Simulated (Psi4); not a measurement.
What BLYP and r²SCAN cost for Li2N2H4

Li2N2H4 has 8 atoms, and is taken here with a charge of −1 and with spin multiplicity 2. A run at the r²SCAN/def2-SVPD level (96 basis functions) took 1.9 min in Psi4, on 1 thread of an Intel Xeon Platinum 8259CL (Cascade Lake). Every run below took under five minutes.

Neighbour distances: Li–N 1.92 Å, Li–Li 2.31 Å, N–H 1.02 Å. Single points with forces, computed with Psi4 1.11. Settings: def2-SVPD (96 functions); unrestricted. Each one ran with 1 thread of an Intel Xeon Platinum 8259CL (Cascade Lake).

Method  Energy (hartree)  Wall time
BLYP    −126.91407        50 s
r²SCAN  −126.87757        1.9 min

At the same numerical settings on the same kind of machine, r²SCAN took about 2.4 times as long as BLYP. The highest filled level lies above zero in at least one run, where the extra charge is then held only by the finite basis.

The r²SCAN run was launched with:
    psi4 input.inp input.out -n 1

Each time is the wall time of a single run on a shared host, where other jobs can slow it. The results hold for the settings shown, and need not be converged.
